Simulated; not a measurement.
What LDA and CCSD(T) cost for C2H8GeSi

C2H8GeSi (SMILES [SiH3]C=[CH][GeH3]) has 12 atoms, and is taken here as neutral and with spin multiplicity 1. A run at the CCSD(T)/def2-TZVPP level (264 basis functions) took 87 s, on 4 threads of an Intel Xeon Platinum 8559C (Emerald Rapids). Every run below took under five minutes.

Neighbour distances include: Ge–C 1.94 Å, Si–C 1.86 Å, C–C 1.33 Å, Ge–H 1.54 Å. Single points, computed with an electronic-structure code. Each one ran with 4 threads of an Intel Xeon Platinum 8559C (Emerald Rapids).

Method     Basis                       Energy (hartree)  Correlation energy (hartree)  HOMO–LUMO gap (eV)  Dipole (D)  Wall time  Notes
LDA        def2-TZVPP (264 functions)  −2442.40465       –                             5.02                –           1.1 s
revPBE-D4  def2-TZVPP (264 functions)  −2447.29657       –                             5.12                –           1.4 s
B97M-V     def2-TZVPP (264 functions)  −2447.06071       –                             5.53                –           5.0 s
r²SCAN-D4  def2-TZVPP (264 functions)  −2447.42990       –                             5.49                0.19        3.2 s      also forces
HSE06-D4   def2-TZVPP (264 functions)  −2447.02275       –                             6.39                –           2.5 s
PBE0-D4    def2-TZVPP (264 functions)  −2447.03493       –                             7.17                –           2.6 s
ωB97X-V    def2-TZVPP (264 functions)  −2447.25903       –                             11.68               –           5.5 s
B2PLYP     def2-TZVPP (264 functions)  −2446.94796       –                             –                   –           4.2 s      16 frozen orbitals
MP2        def2-QZVPP (513 functions)  −2445.76308       −1.00948                      –                   –           20 s       16 frozen orbitals
RPA@PBE    def2-TZVPP (264 functions)  −2445.87218       −1.23965                      –                   –           3.5 s      16 frozen orbitals
CCSD(T)    def2-TZVPP (264 functions)  −2445.49602       −0.79711                      –                   –           87 s       16 frozen orbitals

At the same numerical settings on the same kind of machine, B2PLYP/def2-TZVPP took about 3.8 times as long as LDA/def2-TZVPP, RPA@PBE/def2-TZVPP about 3.1 times and CCSD(T)/def2-TZVPP about 79 times. No ratio to LDA/def2-TZVPP is drawn for r²SCAN-D4/def2-TZVPP or MP2/def2-QZVPP, since the runs differ in settings.

The CCSD(T)/def2-TZVPP run was launched with:
    dft run in.yaml --threads 4 --pin off --events-out ev --progress --plain --max-ram 10444MiB

Times are wall-clock times, each measured once on a shared host, where other jobs can slow it. The program was a development build of December 2026, and later builds may differ in speed. Unless noted, its times include a search for a lower state from other starts. The results hold for the settings shown, and need not be converged.
